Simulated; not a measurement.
# Timings for Ti2H: PBE and r²SCAN

The system is a crystal of composition Ti2H. A relaxation of cell and atoms at the r²SCAN level (6 atoms, 10×10×10 k mesh) took 67 s, on 1 thread of an Arm Neoverse V1.

Starting cell: 6 atoms, space group Pn-3m, edges of 4.229 Å, angles of 90°, 12.61 Å³ per atom. Relaxations of cell and atoms, run with an electronic-structure code. Settings: a 10×10×10 k mesh; no spin polarisation.
- PBE (plane waves to 420 eV with PAW; also fields on a grid): 70 s on 1 thread of an AMD EPYC (Zen 3); relaxed volume 12.66 Å³/atom, no gap
- r²SCAN (plane waves to 500 eV with PAW): 67 s on 1 thread of an Arm Neoverse V1; relaxed volume 12.58 Å³/atom, no gap

No cost ratio is given, since the runs differ in hardware and settings.

The r²SCAN run was launched with `dft run input.yaml --threads 1 --pin off --max-ram 2560MiB --backend cpu --events-out ev --progress --plain --runs-dir out`.

Times are wall-clock times, each measured once on a shared host, where other jobs can slow it. The program was a development build of December 2026, and later builds may differ in speed. Results belong to these settings; their convergence is not shown here.
